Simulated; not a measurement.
# What BLYP and CCSD(T) cost for C2H8S2Si

C2H8S2Si (SMILES C[SiH2]SSC) has 13 atoms, and is taken here as neutral and with spin multiplicity 1. A run at the CCSD(T)/def2-TZVPP level (300 basis functions) needed 12 s, on one NVIDIA H100 GPU and 2 threads of an AMD EPYC 7R13 (Zen 3).

Neighbour distances include: S–S 2.06 Å, Si–S 2.15 Å, C–S 1.80 Å, Si–C 1.86 Å. Single points, run with an electronic-structure code.

| Method | Basis | Energy (hartree) | Correlation energy (hartree) | HOMO–LUMO gap (eV) | Dipole (D) | Wall time | Hardware | Notes |
| --- | --- | --- | --- | --- | --- | --- | --- | --- |
| BLYP-D4 | def2-TZVPP (300 functions) | −1166.97301 | – | 3.80 | – | 8.0 s | 1 × NVIDIA H100 + 2 threads, AMD EPYC 7R13 (Zen 3) |  |
| revPBE-D4 | def2-TZVPP (300 functions) | −1166.81559 | – | 3.85 | – | 8.0 s | 1 × NVIDIA H100 + 2 threads, AMD EPYC 7R13 (Zen 3) |  |
| B97M-V | def2-TZVPP (300 functions) | −1166.73817 | – | 4.42 | – | 7.0 s | 1 × NVIDIA H100 + 2 threads, AMD EPYC 7R13 (Zen 3) |  |
| r²SCAN-D4 | def2-TZVPP (300 functions) | −1166.88292 | – | 4.23 | 1.59 | 7.0 s | 1 × NVIDIA H100 + 2 threads, AMD EPYC 7R13 (Zen 3) | also forces |
| HSE06-D4 | def2-TZVPP (300 functions) | −1166.49498 | – | 5.19 | – | 3.8 s | 1 × NVIDIA H100 + 2 threads, AMD EPYC 7R13 (Zen 3) |  |
| LC-ωPBE | def2-TZVPP (300 functions) | −1166.64302 | – | 10.94 | – | 7.0 s | 1 × NVIDIA H100 + 2 threads, AMD EPYC 7R13 (Zen 3) |  |
| PBE0-D4 | def2-TZVPP (300 functions) | −1166.52225 | – | 5.97 | – | 8.5 s | 1 × NVIDIA H100 + 2 threads, AMD EPYC 7R13 (Zen 3) |  |
| PBE-QIDH | def2-TZVPP (300 functions) | −1166.24469 | – | – | – | 8.0 s | 1 × NVIDIA H100 + 2 threads, AMD EPYC 7R13 (Zen 3) | 17 frozen orbitals |
| MP2 | cc-pV(Q+d)Z (542 functions) | −1165.42464 | −0.89831 | – | – | 7.5 s | 1 × NVIDIA H100 + 2 threads, AMD EPYC 7R13 (Zen 3) | 17 frozen orbitals |
| RPA@PBE | def2-TZVPP (300 functions) | −1165.87710 | −1.44992 | – | – | 6.5 s | 1 × NVIDIA H100 + 2 threads, AMD EPYC 7R13 (Zen 3) | 17 frozen orbitals |
| CCSD(T) | def2-SVP (122 functions) | −1164.76329 | −0.74589 | – | – | 11 s | 2 threads, AMD EPYC 7R13 (Zen 3) | 17 frozen orbitals |
| CCSD(T) | def2-TZVPP (300 functions) | −1165.43696 | −0.94430 | – | – | 12 s | 1 × NVIDIA H100 + 2 threads, AMD EPYC 7R13 (Zen 3) | 17 frozen orbitals |

No ratio to BLYP-D4/def2-TZVPP is drawn for the higher levels, because of different hardware or settings or a GPU on a shared host.

The CCSD(T)/def2-TZVPP run was launched with `dft run in.yaml --threads 2 --pin off --events-out ev --progress --plain --max-ram 32768MiB --backend cuda --devices 0, --max-vram 18GiB`.

Times are wall-clock times, each measured once on a host shared with other jobs, which makes it rough. Other jobs may have used the GPU too. The program was a development build of December 2026, and later builds may differ in speed. Unless noted, its times include a search for a lower state from other starts. The results hold for the settings shown, and need not be converged.
